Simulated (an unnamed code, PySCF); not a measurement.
# C2H6BF3S: results and run times by method

C2H6BF3S (SMILES C[S+](C)[B-](F)(F)F) has 13 atoms, and is taken here as neutral and with spin multiplicity 1. A run at the RPA@PBE/def2-TZVPP level (312 basis functions) took 6.5 s in the unnamed code, on 4 threads of an Intel Xeon Platinum 8488C (Sapphire Rapids).

Neighbour distances: C–S 1.79 Å, B–S 2.15 Å, B–F 1.35 to 1.36 Å, C–H 1.09 Å. Single points, computed with the unnamed code. Hardware for each run: 4 threads of an Intel Xeon Platinum 8488C (Sapphire Rapids).

| Method | Basis | Energy (hartree) | Correlation energy (hartree) | HOMO–LUMO gap (eV) | Dipole (D) | Wall time | Notes |
| --- | --- | --- | --- | --- | --- | --- | --- |
| LDA | def2-TZVPP (312 functions) | −798.47869 | – | 6.01 | – | 1.4 s |  |
| revPBE-D4 | def2-TZVPP (312 functions) | −802.59413 | – | 6.11 | – | 2.2 s |  |
| B97M-V | def2-TZVPP (312 functions) | −802.58321 | – | 6.72 | – | 7.5 s |  |
| r²SCAN-D4 | def2-TZVPP (312 functions) | −802.57008 | – | 6.67 | 5.20 | 4.4 s | also forces |
| HF | cc-pVTZ-DK (298 functions) | −801.50279 | – | – | 5.39 | 4.5 s | scalar-relativistic; also forces |
| CAM-B3LYP-D4 | def2-TZVPP (312 functions) | −802.67251 | – | 10.82 | – | 4.0 s |  |
| HSE06-D4 | def2-TZVPP (312 functions) | −802.20409 | – | 7.62 | – | 3.8 s |  |
| PBE0-D4 | def2-TZVPP (312 functions) | −802.23069 | – | 8.41 | – | 3.6 s |  |
| B2PLYP | def2-TZVPP (312 functions) | −802.39510 | – | – | – | 7.0 s | 11 frozen orbitals |
| MP2 | def2-TZVPP (312 functions) | −801.53013 | −1.38757 | – | – | 4.9 s | 11 frozen orbitals |
| RPA@PBE | def2-TZVPP (312 functions) | −802.24017 | −2.18144 | – | – | 6.5 s | 11 frozen orbitals |
| CCSD(T) | def2-SVP (132 functions) | −800.65307 | −1.14382 | – | – | 12 s | 11 frozen orbitals |

At the same numerical settings on the same kind of machine, B2PLYP/def2-TZVPP took about 4.8 times as long as LDA/def2-TZVPP, MP2/def2-TZVPP about 3.4 times and RPA@PBE/def2-TZVPP about 4.5 times. No ratio to LDA/def2-TZVPP is drawn for r²SCAN-D4/def2-TZVPP or CCSD(T)/def2-SVP, since the runs differ in settings.

Neighbour distances: C–S 1.79 Å, B–S 2.15 Å, B–F 1.35 to 1.36 Å, C–H 1.09 Å. NMR calculations, run with PySCF 2.14.0 (with in-house routines). Settings: pcSseg-2 (343 functions); density fitting. Each run used 1 thread of an Arm Neoverse V1.

| Method | Mean C shielding (ppm) | Mean H shielding (ppm) | HOMO–LUMO gap (eV) |
| --- | --- | --- | --- |
| KT3 | 160.7 | 29.47 | 6.06 |
| ωB97X-D | 165.3 | 29.53 | 11.93 |

With matching settings and hardware, ωB97X-D took about as long as KT3.

The RPA@PBE/def2-TZVPP run was launched with `dft run in.yaml --threads 4 --pin off --events-out ev --progress --plain --max-ram 11315MiB`.

Each time is the wall time of a single run on a host shared with other jobs, which makes it rough. The unnamed code was a development build of December 2026, and later builds may differ in speed. Unless noted, its times include a search for a lower state from other starts. Results belong to these settings; their convergence is not shown here.
